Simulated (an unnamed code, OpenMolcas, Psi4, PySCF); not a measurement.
# GeSiH4O: results and run times by method

GeSiH4O (SMILES [SiH3][O][GeH]) has 7 atoms, and is taken here as neutral and with spin multiplicity 3, which need not be its ground state. A run at the CCSD(T)/def2-SVP level (84 basis functions) needed 51 s in the unnamed code, on 1 thread of an AMD EPYC 7R43 (Zen 3).

Neighbour distances: Ge–O 1.79 Å, Si–O 1.64 Å, Ge–H 1.60 Å, Si–H 1.49 Å. Single points, computed with the unnamed code. Settings: def2-SVP (84 functions); unrestricted. Each one ran with 1 thread of an AMD EPYC 7R43 (Zen 3).

| Method | Energy (hartree) | Correlation energy (hartree) | Wall time | Notes |
| --- | --- | --- | --- | --- |
| BLYP | −2443.69114 | – | 8.1 s |  |
| PBE | −2443.10304 | – | 8.4 s |  |
| r²SCAN | −2443.58974 | – | 19 s |  |
| HF | −2441.04994 | – | 5.1 s |  |
| B3LYP | −2443.72542 | – | 11 s |  |
| HSE06 | −2443.17857 | – | 12 s |  |
| ωB97M-V | −2443.48589 | – | 72 s |  |
| PBE-QIDH | −2442.72622 | – | 13 s | 15 frozen orbitals |
| MP2 | −2441.53040 | −0.48047 | 4.2 s | 15 frozen orbitals |
| RPA@PBE | −2441.78675 | −0.79061 | 17 s | 15 frozen orbitals |
| CCSD(T) | −2441.57019 | −0.52025 | 51 s | 15 frozen orbitals |

No ratio to PBE is drawn for the higher levels, because of different settings or searches for a lower state. MP2 gives 92 % of the correlation energy of CCSD(T).

The geometry is the same as above. Single points, run with Psi4 1.11. Settings: def2-SVP (84 functions); unrestricted.

| Method | Energy (hartree) | Correlation energy (hartree) | Dipole (D) | Hardware | Notes |
| --- | --- | --- | --- | --- | --- |
| PBE | −2443.10303 | – | 0.71 | 1 thread, Intel Xeon Platinum 8488C (Sapphire Rapids) |  |
| r²SCAN | −2443.58952 | – | 0.93 | 1 thread, Intel Xeon Platinum 8488C (Sapphire Rapids) |  |
| HF | −2441.04994 | – | 1.77 | 1 thread, Intel Xeon Platinum 8375C (Ice Lake) | also forces |
| B3LYP | −2443.72542 | – | 0.92 | 1 thread, Intel Xeon Platinum 8488C (Sapphire Rapids) | also forces |
| DSD-PBEP86 | −2442.39620 | – | – | 1 thread, Intel Xeon Platinum 8488C (Sapphire Rapids) | 15 frozen orbitals; density fitting for correlation |
| MP2 | −2441.53040 | −0.48047 | – | 1 thread, Intel Xeon Platinum 8375C (Ice Lake) | 15 frozen orbitals |
| MP3 | −2441.53785 | −0.48792 | – | 1 thread, Intel Xeon Platinum 8488C (Sapphire Rapids) | 15 frozen orbitals |
| CCSD | −2441.55676 | −0.50682 | – | 1 thread, Intel Xeon Platinum 8375C (Ice Lake) | 15 frozen orbitals |

MP2 gives 95 % of the correlation energy of CCSD.

The geometry is the same as above. Single points, computed with PySCF 2.14.0. Settings: def2-SVP (84 functions); unrestricted. Each one ran with 1 thread of an Arm Neoverse V1.

| Method | Energy (hartree) | Correlation energy (hartree) | Dipole (D) | Notes |
| --- | --- | --- | --- | --- |
| PBE | −2443.10304 | – | 0.71 |  |
| r²SCAN | −2443.58974 | – | 0.93 |  |
| PBE0 | −2443.18767 | – | 1.03 |  |
| B2PLYP | −2443.08420 | – | – | 15 frozen orbitals |
| CCSD(T) | −2441.57019 | −0.52025 | – | 15 frozen orbitals |

The geometry is the same as above. Single points, run with OpenMolcas 26.06. Settings: def2-SVP (84 functions). Each run used 1 thread of an AMD EPYC 7R43 (Zen 3).

| Method | Energy (hartree) | Dipole (D) | Notes |
| --- | --- | --- | --- |
| PBE | −2443.10304 | 0.71 | unrestricted |
| r²SCAN | −2443.58965 | 0.93 | unrestricted |
| HF | −2441.04994 | 1.77 | unrestricted |
| PBE0 | −2443.18768 | 1.03 | unrestricted |
| CCSD(T) | −2441.57014 | – | 15 frozen orbitals; restricted open-shell |

The CCSD(T) (unnamed code) run was launched with `dft run run.yaml --threads 1 --pin off --max-ram 3480MiB --events-out events.jsonl --progress --plain --runs-dir runs`.

Times are wall-clock times, each measured once on a host shared with other jobs, which makes it rough. The times of the unnamed code are those of a development build of December 2026. Unless noted, its times include a search for a lower state from other starts. The results hold for the settings shown, and need not be converged.
